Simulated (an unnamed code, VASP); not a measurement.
# How long does r²SCAN take for SnSi22O48?

The system is a supercell of composition SnSi22O48. A run at the r²SCAN level (71 atoms, 1×1×1 shifted k mesh) needed 5.9 s in the unnamed code, on one NVIDIA GB200 GPU and 8 threads of an Arm Neoverse V2.

Cell: 71 atoms, edges of 8.389, 8.389 and 8.036 Å, angles of 90°, 7.96 Å³ per atom. Single point with forces, populations and analysis of states, computed with the unnamed code. Settings: plane waves to 500 eV with PAW; a 1×1×1 shifted k mesh; spin-polarised; symmetry off. r²SCAN took 5.9 s on one NVIDIA GB200 GPU and 8 threads of an Arm Neoverse V2. Result: gap 0.20 eV, largest force 0.293 eV/Å, net moment 2.00 μB.

Starting cell: 71 atoms, edges of 8.389, 8.389 and 8.036 Å, angles of 90°, 7.96 Å³ per atom. Its atoms' positions may differ from those above. Relaxation of the atoms, computed with VASP 6.6.1. Further output: populations. Settings: plane waves to 520 eV with PAW (O, Si, Sn_d); a 1×1×1 shifted k mesh; spin-polarised; symmetry off; PBEsol with 8 MPI ranks on an Intel Xeon Platinum 8488C (Sapphire Rapids). Result: net moment 2.07 μB.

The r²SCAN run was launched with `dft run in.yaml --threads 8 --pin off --max-ram 118750MiB --runs-dir r --events-out ev --progress --plain --backend cuda --devices 0, --max-vram 170GiB`.

Times are wall-clock times, each measured once on a host shared with other jobs, which makes it rough. Other jobs may have used the GPU too. The unnamed code was a development build of December 2026, and later builds may differ in speed. With spin, its times can include a search for a lower state. Gaps lie between the cell's highest filled and lowest empty level on the k mesh. The 1×1×1 mesh is coarse, and a denser one would cost more. The results hold for the settings shown, and need not be converged.
